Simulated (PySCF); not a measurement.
# The cost of calculations on C5H4N

C5H4N (SMILES [c]1ccncc1) has 10 atoms, and is taken here as neutral and with spin multiplicity 2. A run at the HSE06/def2-TZVP level (210 basis functions) took 38 s in PySCF, on 1 thread of an Arm Neoverse V2. Every run below took under a minute.

Neighbour distances: C–N 1.33 Å, C–C 1.37 to 1.40 Å, C–H 1.09 to 1.10 Å. Single points, run with PySCF 2.14.0 (with in-house routines). Settings: def2-TZVP (210 functions); unrestricted; density fitting. Hardware for each run: 1 thread of an Arm Neoverse V2.

| Method | Energy (hartree) | Dipole (D) | Wall time |
| --- | --- | --- | --- |
| LDA | −245.47931 | 0.80 | 18 s |
| OPBE | −247.57936 | 0.91 | 24 s |
| HSE06 | −247.41392 | 1.13 | 38 s |
| PBE0-D3(BJ) | −247.39950 | 1.12 | 24 s |

With matching settings and hardware, PBE0-D3(BJ) took about 1.3 times as long as LDA.

Each time is the wall time of a single run on a shared host, where other jobs can slow it. The results hold for the settings shown, and need not be converged.
